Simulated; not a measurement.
# C4H5BClN: results and run times by method

C4H5BClN (SMILES NC1=CC=CB1Cl) has 12 atoms, and is taken here as neutral and with spin multiplicity 1. A run at the CCSD(T)/def2-SVP level (127 basis functions) took 24 s, on 2 threads of an Intel Xeon Platinum 8259CL (Cascade Lake). Every run below took under a minute.

Neighbour distances include: B–Cl 1.76 Å, C–N 1.34 Å, C–C 1.36 to 1.47 Å, B–C 1.52 to 1.63 Å. Single points, run with an electronic-structure code. Each one ran with 2 threads of an Intel Xeon Platinum 8259CL (Cascade Lake).

| Method | Basis | Energy (hartree) | Correlation energy (hartree) | Wall time | Notes |
| --- | --- | --- | --- | --- | --- |
| MP2 | def2-TZVPP (298 functions) | −694.23185 | −1.11228 | 17 s | 11 frozen orbitals |
| CCSD(T) | def2-SVP (127 functions) | −693.68592 | −0.97941 | 24 s | 11 frozen orbitals |

No cost ratio is given, since the runs differ in settings.

Another geometry was used too. Neighbour distances include: B–Cl 1.69 Å, C–N 1.36 Å, C–C 1.35 to 1.45 Å, B–C 1.54 to 1.62 Å. Single point, run with an electronic-structure code. Settings: def2-SVP (127 functions); no search from other starts. r²SCAN-D4 took 2.9 s on 2 threads of an Intel Xeon Platinum 8259CL (Cascade Lake). Result: energy −694.75864 hartree, HOMO–LUMO gap 1.38 eV.

The CCSD(T)/def2-SVP run was launched with `dft run input.yaml --threads 2 --pin off --max-ram 5220MiB --events-out events.jsonl --progress --plain --runs-dir runs`.

Times are wall-clock times, each measured once on a shared host, where other jobs can slow it. The program was a development build of December 2026, and later builds may differ in speed. Unless noted, its times include a search for a lower state from other starts. Results belong to these settings; their convergence is not shown here.
